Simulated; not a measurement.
# The cost of calculations on BaGaGe

The system is a crystal of composition BaGaGe. A relaxation of cell and atoms at the r²SCAN level (3 atoms, 12×12×10 k mesh) took 3.1 min, on 1 thread of an Arm Neoverse V2. Every run below took under five minutes.

Starting cell: 3 atoms, space group P-6m2, edges of 4.338, 4.338 and 5.145 Å, angles of 90°, 90° and 120°, 27.94 Å³ per atom. Relaxations of cell and atoms, run with an electronic-structure code. Settings: a 12×12×10 k mesh; no spin polarisation. Each one ran with 1 thread of an Arm Neoverse V2.
- PBE (plane waves to 420 eV with PAW): 88 s; relaxed volume 28.29 Å³/atom, no gap
- r²SCAN (plane waves to 500 eV with PAW): 3.1 min; relaxed volume 27.69 Å³/atom, no gap

No cost ratio is given, since the runs differ in settings.

The r²SCAN run was launched with `dft run input.yaml --threads 1 --pin off --max-ram 2560MiB --backend cpu --events-out ev --progress --plain --runs-dir out`.

Each time is the wall time of a single run on a shared host, where other jobs can slow it. The times of the program are those of a development build of December 2026. The results hold for the settings shown, and need not be converged.
